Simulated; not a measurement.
How long does BHLYP take for BSiNH6F2?

BSiNH6F2 has 11 atoms, and is taken here as neutral and with spin multiplicity 1. A geometry optimisation at the BHLYP/def2-SVP level (104 basis functions) took 62 s, on 2 threads of an Intel Xeon at 2.6 GHz (Ice Lake).

Neighbour distances at the start: B–F 1.32 Å, B–N 1.46 Å, Si–H 1.45 to 1.48 Å, N–H 1.00 Å. No bond of normal length joins BNH2F2 and SiH4, which come within 2.26 Å. Geometry optimisation, computed with an electronic-structure code. Settings: def2-SVP (104 functions). BHLYP took 62 s on 2 threads of an Intel Xeon at 2.6 GHz (Ice Lake). Result: energy −572.12071 hartree, dipole 2.78 D.

Neighbour distances at the start: B–F 1.34 Å, B–N 1.47 Å, Si–H 1.48 to 1.51 Å, N–H 1.02 Å. No bond of normal length joins BNH2F2 and SiH4, which come within 2.19 Å. Geometry optimisation, computed with an electronic-structure code. Settings: def2-SVP (104 functions). PBE took 22 s on 2 threads of an Intel Xeon 6975P-C (Granite Rapids). Result: energy −571.77168 hartree, dipole 2.75 D.

The BHLYP run was launched with:
    dft run input.yaml --threads 2 --pin off --max-ram 3072MiB --backend cpu --events-out ev --progress --plain --runs-dir out

Times are wall-clock times, each measured once on a shared host, where other jobs can slow it. The times of the program are those of a development build of December 2026. Unless noted, its times include a search for a lower state from other starts. The results hold for the settings shown, and need not be converged.
